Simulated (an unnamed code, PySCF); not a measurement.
# How long does CCSD(T) take for C3H10N2?

C3H10N2 (SMILES CC(N)CN) has 15 atoms, and is taken here as neutral and with spin multiplicity 1. A run at the CCSD(T)/def2-TZVPP level (295 basis functions) took 2.8 min in the unnamed code, on 4 threads of an Intel Xeon 6975P-C (Granite Rapids).

Neighbour distances: C–N 1.45 to 1.46 Å, C–C 1.52 to 1.53 Å, N–H 1.01 Å, C–H 1.09 to 1.10 Å. Single points, computed with the unnamed code. Each run used 4 threads of an Intel Xeon 6975P-C (Granite Rapids).

| Method | Basis | Energy (hartree) | Correlation energy (hartree) | HOMO–LUMO gap (eV) | Dipole (D) | Wall time | Notes |
| --- | --- | --- | --- | --- | --- | --- | --- |
| LDA | def2-TZVPP (295 functions) | −227.89241 | – | 5.15 | – | 0.85 s |  |
| revPBE-D4 | def2-TZVPP (295 functions) | −229.89008 | – | 5.21 | – | 1.4 s |  |
| B97M-V | def2-TZVPP (295 functions) | −229.91325 | – | 5.81 | – | 4.4 s |  |
| r²SCAN-D4 | def2-TZVPP (295 functions) | −229.79325 | – | 6.20 | 2.12 | 2.7 s | also forces |
| HSE06-D4 | def2-TZVPP (295 functions) | −229.64966 | – | 6.67 | – | 2.0 s |  |
| PBE0-D4 | def2-TZVPP (295 functions) | −229.66385 | – | 7.45 | – | 1.8 s |  |
| r²SCAN0-D4 | def2-TZVPP (295 functions) | −229.77152 | – | 8.13 | – | 2.6 s |  |
| PBE-QIDH | def2-TZVPP (295 functions) | −229.62698 | – | – | – | 3.9 s | 5 frozen orbitals |
| MP2 | def2-QZVPP (585 functions) | −229.44540 | −1.02719 | – | – | 20 s | 5 frozen orbitals |
| RPA@PBE | def2-TZVPP (295 functions) | −229.93938 | −1.58030 | – | – | 3.9 s | 5 frozen orbitals |
| CCSD(T) | def2-TZVPP (295 functions) | −229.45661 | −1.04958 | – | – | 2.8 min | 5 frozen orbitals |

At the same numerical settings on the same kind of machine, PBE-QIDH/def2-TZVPP took about 2.9 times as long as revPBE-D4/def2-TZVPP, RPA@PBE/def2-TZVPP about 2.9 times and CCSD(T)/def2-TZVPP about 120 times. No ratio to revPBE-D4/def2-TZVPP is drawn for r²SCAN-D4/def2-TZVPP or MP2/def2-QZVPP, since the runs differ in settings.

Another geometry was used too. Neighbour distances: C–N 1.45 to 1.46 Å, C–C 1.53 to 1.54 Å, N–H 1.01 to 1.02 Å, C–H 1.09 to 1.10 Å. TDDFT calculations with polarisability, run with PySCF 2.14.0 (with in-house routines). Settings: density fitting. Hardware for each run: 1 thread of an Arm Neoverse V1.

| Method | Basis | Lowest singlet excitation (eV) | HOMO–LUMO gap (eV) | Notes |
| --- | --- | --- | --- | --- |
| LDA | 6-31++G** (150 functions) | 4.47 | 4.45 | 1 singlet and 2 triplets; Tamm–Dancoff |
| PBE0 | def2-SVPD (180 functions) | 6.16 | 7.25 | 6 singlets and 2 triplets |

The CCSD(T)/def2-TZVPP run was launched with `dft run in.yaml --threads 4 --pin off --events-out ev --progress --plain --max-ram 10444MiB`.

Times are wall-clock times, each measured once on a shared host, where other jobs can slow it. The unnamed code was a development build of December 2026, and later builds may differ in speed. Unless noted, its times include a search for a lower state from other starts. The results hold for the settings shown, and need not be converged.
